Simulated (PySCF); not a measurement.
# The cost of calculations on CH2BiO

CH2BiO has 5 atoms, and is taken here with a charge of +3 and with spin multiplicity 1. A run at the TPSS level (64 basis functions) needed 2.7 s in PySCF, on 2 threads of an Arm Neoverse V1, building on an earlier run. Every run below took under ten seconds.

Neighbour distances: Bi–O 2.09 Å, C–O 1.27 Å, C–H 1.12 Å. Single points with forces, run with PySCF 2.14.0. Settings: Bi def2-SVP with ECP60, O def2-SVP, C def2-SVP, H def2-SVP (64 functions); density fitting; started from an earlier run. Each one ran with 2 threads of an Arm Neoverse V1.

| Method | Energy (hartree) | HOMO–LUMO gap (eV) | Wall time |
| --- | --- | --- | --- |
| BLYP | −327.49054 | 1.69 | 1.9 s |
| TPSS | −327.48952 | 1.98 | 2.7 s |

No cost ratio is given, because of a start from an earlier run.

The TPSS run was launched with `OMP_NUM_THREADS=2 python run.py`.

Times are wall-clock times, each measured once on a shared host, where other jobs can slow it. The results hold for the settings shown, and need not be converged.
